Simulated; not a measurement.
# VF6 at 3 levels of theory: results, times and hardware

VF6 has 7 atoms, and is taken here with a charge of −1 and with spin multiplicity 1. A run at the PBE0-D4/def2-TZVPD level (288 basis functions) finished in 11 s, on 4 threads of an Arm Neoverse N1. Every run below took under a minute.

Neighbour distances: V–F 1.86 to 1.89 Å. Single points, run with an electronic-structure code. Settings: def2-TZVPD (288 functions); no search from other starts. Each one ran with 4 threads of an Arm Neoverse N1.

| Method | Energy (hartree) | HOMO–LUMO gap (eV) | Wall time | Notes |
| --- | --- | --- | --- | --- |
| PBE-D4 | −1542.94525 | 2.78 | 6.0 s | started from an earlier run |
| PBE0-D4 | −1542.85931 | 5.21 | 11 s |  |
| r²SCANh-D4 | −1543.35571 | 3.98 | 16 s | started from an earlier run |

No ratio to PBE-D4 is drawn for PBE0-D4 or r²SCANh-D4, because of different settings or a start from an earlier run.

The PBE0-D4 run was launched with `dft run in.yaml --threads 4 --pin off --events-out ev --progress --plain --max-ram 8704MiB`.

Times are wall-clock times, each measured once on a host shared with other jobs, which makes it rough. The times of the program are those of a development build of December 2026. The results hold for the settings shown, and need not be converged.
